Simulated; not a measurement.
# Ge2Si at 10 levels of theory: results, times and hardware

Ge2Si has 3 atoms, and is taken here as neutral and with spin multiplicity 3, which need not be its ground state. A run at the CCSDT(Q)/cc-pVTZ level (120 basis functions) finished in 41 s, on one NVIDIA H100 GPU and 2 threads of an AMD EPYC 7R13 (Zen 3). Every run below took under five minutes.

Neighbour distances: Ge–Ge 2.30 Å, Ge–Si 2.23 Å. Single points, run with an electronic-structure code. Settings: cc-pVTZ (120 functions).

| Method | Energy (hartree) | Correlation energy (hartree) | Wall time | Hardware | Notes |
| --- | --- | --- | --- | --- | --- |
| PBE | −4442.74337 | – | 8.0 s | 1 × NVIDIA H100 + 2 threads, AMD EPYC 7R13 (Zen 3) | unrestricted |
| r²SCAN | −4443.46160 | – | 7.5 s | 1 × NVIDIA H100 + 2 threads, AMD EPYC 7R13 (Zen 3) | unrestricted |
| HF | −4439.66682 | – | 62 s | 1 thread, AMD EPYC 7R13 (Zen 3) | unrestricted |
| B3LYP | −4443.61429 | – | 7.0 s | 1 × NVIDIA H100 + 2 threads, AMD EPYC 7R13 (Zen 3) | unrestricted |
| PBE0 | −4442.86173 | – | 8.5 s | 1 × NVIDIA H100 + 2 threads, AMD EPYC 7R13 (Zen 3) | unrestricted |
| ωB97M-V | −4443.25351 | – | 12 s | 1 × NVIDIA H100 + 2 threads, AMD EPYC 7R13 (Zen 3) | unrestricted |
| B2PLYP | −4442.56417 | – | 10 s | 1 × NVIDIA H100 + 2 threads, AMD EPYC 7R13 (Zen 3) | 33 frozen orbitals; unrestricted |
| RPA@PBE | −4440.11546 | −0.50262 | 16 s | 1 × NVIDIA H100 + 2 threads, AMD EPYC 7R13 (Zen 3) | 33 frozen orbitals; unrestricted |
| CCSD(T) | −4439.98944 | −0.33356 | 19 s | 1 × NVIDIA H100 + 2 threads, AMD EPYC 7R13 (Zen 3) | 33 frozen orbitals; restricted open-shell |
| CCSDT(Q) | −4439.99354 | −0.33766 | 41 s | 1 × NVIDIA H100 + 2 threads, AMD EPYC 7R13 (Zen 3) | 33 frozen orbitals; restricted open-shell |

No ratio to PBE is drawn for the higher levels, because of different settings or searches for a lower state. ⟨S²⟩ of the unrestricted determinant reaches 2.35, against 2.00 for a pure spin state. CCSDT(Q) lies 4.10 millihartree below CCSD(T).

The CCSDT(Q) run was launched with `dft run in.yaml --threads 2 --pin off --events-out ev --progress --plain --max-ram 24576MiB --backend cuda --devices 0, --max-vram 18GiB`.

Times are wall-clock times, each measured once on a host shared with other jobs, which makes it rough. Other jobs may have used the GPU too. The times of the program are those of a development build of December 2026. Unless noted, its times include a search for a lower state from other starts. Results belong to these settings; their convergence is not shown here.
